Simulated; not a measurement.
# What r²SCAN and CCSD(T) cost for C6H4NOP

C6H4NOP (SMILES N#Cc1ccc(O)pc1) has 13 atoms, and is taken here as neutral and with spin multiplicity 1. A run at the CCSD(T)/def2-SVP level (150 basis functions) took 1.9 min, on 2 threads of an Intel Xeon at 2.5 GHz (Skylake/Cascade Lake). Every run below took under five minutes.

Neighbour distances include: C–P 1.74 to 1.77 Å, C–O 1.35 Å, C–N 1.16 Å, C–C 1.39 to 1.44 Å. Single points, computed with an electronic-structure code. Each run used 2 threads of an Intel Xeon at 2.5 GHz (Skylake/Cascade Lake).

| Method | Basis | Energy (hartree) | Correlation energy (hartree) | Wall time | Notes |
| --- | --- | --- | --- | --- | --- |
| MP2 | def2-TZVPP (346 functions) | −701.19781 | −1.49504 | 51 s | 13 frozen orbitals |
| CCSD(T) | def2-SVP (150 functions) | −700.48649 | −1.31262 | 1.9 min | 13 frozen orbitals |

No ratio is drawn from the two times, since the runs differ in settings.

Another geometry was used too. Neighbour distances include: C–P 1.73 to 1.76 Å, C–O 1.36 Å, C–N 1.15 Å, C–C 1.38 to 1.42 Å. Single point, computed with an electronic-structure code. Settings: def2-SVP (150 functions); no search from other starts. r²SCAN-D4 took 7.5 s on 2 threads of an Intel Xeon at 2.5 GHz (Skylake/Cascade Lake). Result: energy −701.74675 hartree, HOMO–LUMO gap 3.69 eV.

The CCSD(T)/def2-SVP run was launched with `dft run input.yaml --threads 2 --pin off --max-ram 5220MiB --events-out events.jsonl --progress --plain --runs-dir runs`.

Each time is the wall time of a single run on a shared host, where other jobs can slow it. The times of the program are those of a development build of December 2026. Unless noted, its times include a search for a lower state from other starts. Results belong to these settings; their convergence is not shown here.
